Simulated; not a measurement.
# BSi2NH7F: results and run times by method

BSi2NH7F (SMILES B[SiH](N)[SiH2]F) has 12 atoms, and is taken here as neutral and with spin multiplicity 1. A run at the CCSD(T)/def2-TZVPP level (275 basis functions) took 3.7 min, on 4 threads of an Arm Neoverse V1.

Neighbour distances include: Si–Si 2.35 Å, Si–F 1.61 Å, Si–N 1.72 Å, B–Si 1.99 Å. Single points, computed with an electronic-structure code. Each one ran with 4 threads of an Arm Neoverse V1.

| Method | Basis | Energy (hartree) | Correlation energy (hartree) | HOMO–LUMO gap (eV) | Dipole (D) | Wall time | Notes |
| --- | --- | --- | --- | --- | --- | --- | --- |
| PBE-D4 | def2-TZVPP (275 functions) | −762.27313 | – | 2.57 | 2.26 | 3.1 s | also forces |
| r²SCAN-D4 | def2-TZVPP (275 functions) | −762.63915 | – | 3.13 | 2.30 | 5.5 s | also forces |
| PBE0-D4 | def2-TZVPP (275 functions) | −762.34508 | – | 4.79 | – | 3.8 s |  |
| ωB97M-V | def2-TZVPP (275 functions) | −762.66629 | – | 8.86 | 2.36 | 16 s | also forces |
| ωB97X-V | def2-TZVPP (275 functions) | −762.63590 | – | 9.28 | – | 10 s |  |
| B2PLYP | def2-TZVPP (275 functions) | −762.41445 | – | – | – | 7.0 s | 13 frozen orbitals |
| MP2 | def2-QZVPP (521 functions) | −761.56743 | −0.87092 | – | – | 30 s | 13 frozen orbitals |
| CCSD(T) | def2-TZVPP (275 functions) | −761.56029 | −0.89102 | – | – | 3.7 min | 13 frozen orbitals |

At the same numerical settings on the same kind of machine, r²SCAN-D4/def2-TZVPP took about 1.8 times as long as PBE-D4/def2-TZVPP, and ωB97M-V/def2-TZVPP about 5.1 times. No ratio to PBE-D4/def2-TZVPP is drawn for the other higher levels, since the runs differ in settings.

The CCSD(T)/def2-TZVPP run was launched with `dft run in.yaml --threads 4 --pin off --events-out ev --progress --plain --max-ram 10444MiB`.

Each time is the wall time of a single run on a host shared with other jobs, which makes it rough. The times of the program are those of a development build of December 2026. Unless noted, its times include a search for a lower state from other starts. The results hold for the settings shown, and need not be converged.
